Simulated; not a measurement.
# Timings for CH2FOSi: r²SCAN, MP2 and more

CH2FOSi (SMILES [CH2]O[Si]F) has 6 atoms, and is taken here as neutral and with spin multiplicity 2. A run at the MP2/def2-TZVPP level (163 basis functions) finished in 7.8 s, on 1 thread of an Arm Neoverse V1. Every run below took under a minute.

Neighbour distances: Si–F 1.63 Å, Si–O 1.69 Å, C–O 1.35 Å, C–H 1.08 Å. Single points, computed with an electronic-structure code. Settings: unrestricted. Each run used 1 thread of an Arm Neoverse V1.
- PBE0 (def2-TZVPD, 178 functions; also forces): 11 s; energy −503.63447 hartree, dipole 0.76 D
- MP2 (def2-TZVPP, 163 functions; 8 frozen orbitals): 7.8 s; energy −503.11887 hartree, correlation energy −0.72408 hartree
- CCSD(T) (def2-SVP, 70 functions; 8 frozen orbitals): 9.9 s; energy −502.62284 hartree, correlation energy −0.60453 hartree

No ratio to PBE0/def2-TZVPD is drawn for MP2/def2-TZVPP or CCSD(T)/def2-SVP, since the runs differ in settings.

Another geometry was used too. Neighbour distances: Si–F 1.63 Å, Si–O 1.65 Å, C–O 1.31 Å, C–H 1.07 to 1.08 Å. Single point, run with an electronic-structure code. Settings: def2-SVP (70 functions); unrestricted; no search from other starts. r²SCAN-D4 took 2.9 s on 1 thread of an Arm Neoverse V1. Result: energy −503.47491 hartree.

The MP2/def2-TZVPP run was launched with `dft run input.yaml --threads 1 --pin off --max-ram 2610MiB --events-out events.jsonl --progress --plain --runs-dir runs`.

Times are wall-clock times, each measured once on a host shared with other jobs, which makes it rough. The times of the program are those of a development build of December 2026. Unless noted, its times include a search for a lower state from other starts. The results hold for the settings shown, and need not be converged.
